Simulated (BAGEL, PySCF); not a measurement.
# Timings for C2H4B2S: HF and B3LYP

C2H4B2S (SMILES BSBC#C) has 9 atoms, and is taken here as neutral and with spin multiplicity 3, which need not be its ground state. A run at the B3LYP/6-31G* level (82 basis functions) needed 28 s in PySCF, on 1 thread of an Arm Neoverse V1. Every run below took under a minute.

Neighbour distances include: B–S 1.77 to 1.80 Å, C–C 1.21 Å, B–C 1.50 Å, C–H 1.05 Å. Single point, computed with PySCF 2.14.0. Settings: 6-31G* (82 functions); unrestricted. B3LYP took 28 s on 1 thread of an Arm Neoverse V1. Result: energy −526.33137 hartree, dipole 2.99 D.

The geometry is the same as above. Single point, run with BAGEL 1.2.2. Settings: 3-21G (57 functions); unrestricted; density fitting with qzvpp-jkfit. HF took 3.6 s on 1 thread of an Arm Neoverse V2. Result: energy −522.11118 hartree, dipole 4.77 D.

The B3LYP/6-31G* run was launched with `OMP_NUM_THREADS=1 python run.py`.

Each time is the wall time of a single run on a host shared with other jobs, which makes it rough. The results hold for the settings shown, and need not be converged.
